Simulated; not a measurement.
# What r²SCAN and PBE0 cost for C7H6Cl2

C7H6Cl2 (SMILES C=C1C=CC(Cl)=C1CCl) has 15 atoms, and is taken here as neutral and with spin multiplicity 3, which need not be its ground state. A run at the PBE0/def2-SVPD level (242 basis functions) needed 17 s, on 4 threads of an Arm Neoverse V2.

Neighbour distances: C–Cl 1.71 to 1.81 Å, C–C 1.34 to 1.48 Å, C–H 1.09 to 1.10 Å. Single point, run with an electronic-structure code. Settings: def2-SVPD (242 functions); unrestricted. PBE0 took 17 s on 4 threads of an Arm Neoverse V2. Result: energy −1189.54982 hartree.

Another geometry was used too. Neighbour distances: C–Cl 1.71 to 1.81 Å, C–C 1.34 to 1.48 Å, C–H 1.07 to 1.09 Å. Single point, run with an electronic-structure code. Settings: def2-SVP (164 functions); unrestricted; no search from other starts. r²SCAN-D4 took 5.4 s on 4 threads of an Arm Neoverse V2. Result: energy −1189.93412 hartree.

The PBE0/def2-SVPD run was launched with `dft run input.yaml --threads 4 --pin off --max-ram 7830MiB --events-out events.jsonl --progress --plain --runs-dir runs`.

Each time is the wall time of a single run on a host shared with other jobs, which makes it rough. The program was a development build of December 2026, and later builds may differ in speed. Unless noted, its times include a search for a lower state from other starts. The results hold for the settings shown, and need not be converged.
